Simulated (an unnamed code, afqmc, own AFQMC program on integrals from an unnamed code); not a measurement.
# How long does CCSDTQ take for GeSiH?

GeSiH has 3 atoms, and is taken here as neutral and with spin multiplicity 2. A run at the CCSDTQ/cc-pVDZ level (50 basis functions) took 64 s in the unnamed code, on one NVIDIA H100 GPU and 2 threads of an AMD EPYC 7R13 (Zen 3).

Neighbour distances: Ge–Si 2.39 Å, Ge–H 1.59 Å. Single points, run with the unnamed code.

| Method | Basis | Energy (hartree) | Correlation energy (hartree) | Wall time | Hardware | Notes |
| --- | --- | --- | --- | --- | --- | --- |
| LDA | cc-pVTZ (91 functions) | −2362.71426 | – | 6.0 s | 1 thread, AMD EPYC 7R13 (Zen 3) | unrestricted |
| PBE | cc-pVTZ (91 functions) | −2366.57724 | – | 16 s | 1 thread, AMD EPYC 7R13 (Zen 3) | unrestricted |
| r²SCAN | cc-pVTZ (91 functions) | −2366.99661 | – | 46 s | 1 thread, AMD EPYC 7R13 (Zen 3) | unrestricted |
| HF | cc-pVTZ (91 functions) | −2364.84096 | – | 20 s | 1 thread, AMD EPYC 7R13 (Zen 3) | unrestricted |
| B3LYP | cc-pVTZ (91 functions) | −2367.10571 | – | 15 s | 1 thread, AMD EPYC 7R13 (Zen 3) | unrestricted |
| PBE0 | cc-pVTZ (91 functions) | −2366.65044 | – | 12 s | 1 thread, AMD EPYC 7R13 (Zen 3) | unrestricted |
| ωB97M-V | cc-pVTZ (91 functions) | −2366.89678 | – | 34 s | 1 thread, AMD EPYC 7R13 (Zen 3) | unrestricted |
| B2PLYP | cc-pVTZ (91 functions) | −2366.50025 | – | 27 s | 1 thread, AMD EPYC 7R13 (Zen 3) | 19 frozen orbitals; unrestricted |
| RPA@PBE | cc-pVTZ (91 functions) | −2365.16480 | −0.37067 | 20 s | 1 thread, AMD EPYC 7R13 (Zen 3) | 19 frozen orbitals; unrestricted |
| CCSD(T) | cc-pVTZ (91 functions) | −2365.05263 | −0.21788 | 2.9 min | 1 thread, AMD EPYC 7R13 (Zen 3) | 19 frozen orbitals; unrestricted |
| CCSDT(Q) | cc-pVTZ (91 functions) | −2365.05658 | −0.22745 | 20 s | 1 × NVIDIA H100 + 2 threads, AMD EPYC 7R13 (Zen 3) | 19 frozen orbitals; restricted open-shell |
| CCSDTQ | cc-pVDZ (50 functions) | −2364.94162 | −0.19185 | 64 s | 1 × NVIDIA H100 + 2 threads, AMD EPYC 7R13 (Zen 3) | 19 frozen orbitals; restricted open-shell |

No ratio to PBE/cc-pVTZ is drawn for the higher levels, because of different hardware or settings or searches for a lower state. Some correlated runs don't start from the lowest Hartree–Fock determinant. ⟨S²⟩ of the unrestricted determinant reaches 1.61, against 0.75 for a pure spin state. The T1 diagnostic reaches 0.095, so coupled cluster is less dependable here than usual.

The geometry is the same as above. Single point, computed with afqmc (an in-house AFQMC program). Settings: cc-pVDZ (50 functions); unrestricted; 9 correlated electrons; integrals made beforehand. AFQMC/HF (phaseless, with the HF trial state; statistical error 0.84 millihartree) result: energy −2364.93790 hartree.

The CCSDTQ/cc-pVDZ run was launched with `dft run in.yaml --threads 2 --pin off --events-out ev --progress --plain --max-ram 24576MiB --backend cuda --devices 0, --max-vram 18GiB`.

Each time is the wall time of a single run on a shared host, where other jobs can slow it. Other jobs may have used the GPU too. The unnamed code was a development build of December 2026, and later builds may differ in speed. Unless noted, its times include a search for a lower state from other starts. The results hold for the settings shown, and need not be converged.
